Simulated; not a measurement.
# Timings for C4H11FSi: HF and r²SCAN

C4H11FSi (SMILES CCC(C)[SiH2]F) has 17 atoms, and is taken here as neutral and with spin multiplicity 1. A run at the r²SCAN-D4/def2-SVP level (143 basis functions) needed 3.6 s, on 2 threads of an Arm Neoverse V1.

Neighbour distances include: Si–F 1.62 Å, Si–C 1.91 Å, C–C 1.52 to 1.53 Å, Si–H 1.46 Å. Single points, computed with an electronic-structure code. Each one ran with 2 threads of an Arm Neoverse V1.
- r²SCAN-D4 (def2-SVP, 143 functions; no search from other starts): 3.6 s; energy −547.98403 hartree
- HF (STO-3G, 45 functions): 0.28 s; energy −539.71582 hartree

No ratio is drawn from the two times, since the runs differ in settings.

The r²SCAN-D4/def2-SVP run was launched with `dft run input.yaml --threads 2 --pin off --max-ram 4350MiB --events-out events.jsonl --progress --plain --runs-dir runs`.

Times are wall-clock times, each measured once on a host shared with other jobs, which makes it rough. The program was a development build of December 2026, and later builds may differ in speed. Unless noted, its times include a search for a lower state from other starts. Results belong to these settings; their convergence is not shown here.
